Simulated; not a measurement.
# Si3O4: results and run times by method

Si3O4 has 7 atoms, and is taken here with a charge of −1 and with spin multiplicity 2. A run at the CCSD(T)/def2-SVPD level (164 basis functions) needed 4.2 min, on 4 threads of an Intel Xeon at 2.5 GHz, building on an earlier run. Every run below took under five minutes.

Neighbour distances: Si–Si 2.50 Å, Si–O 1.54 to 1.83 Å. Single points, computed with an electronic-structure code. Settings: unrestricted; no search from other starts; started from an earlier run. Each run used 4 threads of an Intel Xeon at 2.5 GHz.

| Method | Basis | Energy (hartree) | Correlation energy (hartree) | Wall time | Notes |
| --- | --- | --- | --- | --- | --- |
| PBE-D4 | def2-TZVPD (289 functions) | −1169.06938 | – | 31 s | also forces |
| r²SCAN-D4 | def2-TZVPD (289 functions) | −1169.58222 | – | 68 s |  |
| HF | def2-TZVPD (289 functions) | −1166.65376 | – | 70 s |  |
| PBE0-D4 | def2-TZVPD (289 functions) | −1169.11948 | – | 2.0 min |  |
| r²SCAN0-D4 | def2-TZVPD (289 functions) | −1169.51184 | – | 3.0 min |  |
| PBE-QIDH | def2-TZVPD (289 functions) | −1168.81122 | – | 57 s | 19 frozen orbitals |
| MP2 | def2-TZVPD (289 functions) | −1167.89778 | −1.24400 | 37 s | 19 frozen orbitals |
| CCSD(T) | def2-SVPD (164 functions) | −1167.05987 | −1.08655 | 4.2 min | 19 frozen orbitals |

No ratio to PBE-D4/def2-TZVPD is drawn for the higher levels, since the runs differ in settings. The highest filled level lies above zero in at least one run, where the extra charge is then held only by the finite basis.

The CCSD(T)/def2-SVPD run was launched with `dft run in.yaml --threads 4 --pin off --events-out ev --progress --plain --max-ram 4787MiB`.

Each time is the wall time of a single run on a shared host, where other jobs can slow it. The times of the program are those of a development build of December 2026. Results belong to these settings; their convergence is not shown here.
